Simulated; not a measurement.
# How long does CCSD(T) take for C2H3BrCuN?

C2H3BrCuN has 8 atoms, and is taken here as neutral and with spin multiplicity 1. A run at the CCSD(T)/def2-SVP level (120 basis functions) finished in 13 s, on 4 threads of an Arm Neoverse V1, building on an earlier run. Every run below took under a minute.

Neighbour distances: Cu–Br 2.23 Å, Cu–C 1.83 Å, C–N 1.17 to 1.41 Å, C–H 1.10 Å. Single points, computed with an electronic-structure code. Settings: no search from other starts. Hardware for each run: 4 threads of an Arm Neoverse V1.

| Method | Basis | Energy (hartree) | Correlation energy (hartree) | HOMO–LUMO gap (eV) | Dipole (D) | Wall time | Notes |
| --- | --- | --- | --- | --- | --- | --- | --- |
| LDA | def2-TZVP (204 functions) | −4340.08545 | – | 3.33 | – | 1.2 s | started from an earlier run |
| PBE-D4 | def2-TZVP (204 functions) | −4346.77778 | – | 3.38 | 9.60 | 2.6 s | started from an earlier run; also forces |
| r²SCAN-D4 | def2-TZVP (204 functions) | −4347.46391 | – | 3.79 | – | 4.4 s | started from an earlier run |
| HF | STO-3G (54 functions) | −4295.11974 | – | 6.16 | – | 0.90 s |  |
| PBE0-D4 | def2-TZVP (204 functions) | −4346.86231 | – | 5.37 | – | 3.6 s | started from an earlier run |
| B2PLYP | def2-TZVP (204 functions) | −4346.77102 | – | – | – | 5.5 s | 21 frozen orbitals; started from an earlier run |
| MP2 | def2-TZVP (204 functions) | −4344.62298 | −1.23612 | – | – | 3.1 s | 21 frozen orbitals; started from an earlier run |
| CCSD(T) | def2-SVP (120 functions) | −4343.69107 | −0.99921 | – | – | 13 s | 21 frozen orbitals; started from an earlier run |

No ratio to PBE-D4/def2-TZVP is drawn for the higher levels, since the runs differ in settings.

The CCSD(T)/def2-SVP run was launched with `dft run in.yaml --threads 4 --pin off --events-out ev --progress --plain --max-ram 4787MiB`.

Each time is the wall time of a single run on a shared host, where other jobs can slow it. The program was a development build of December 2026, and later builds may differ in speed. Results belong to these settings; their convergence is not shown here.
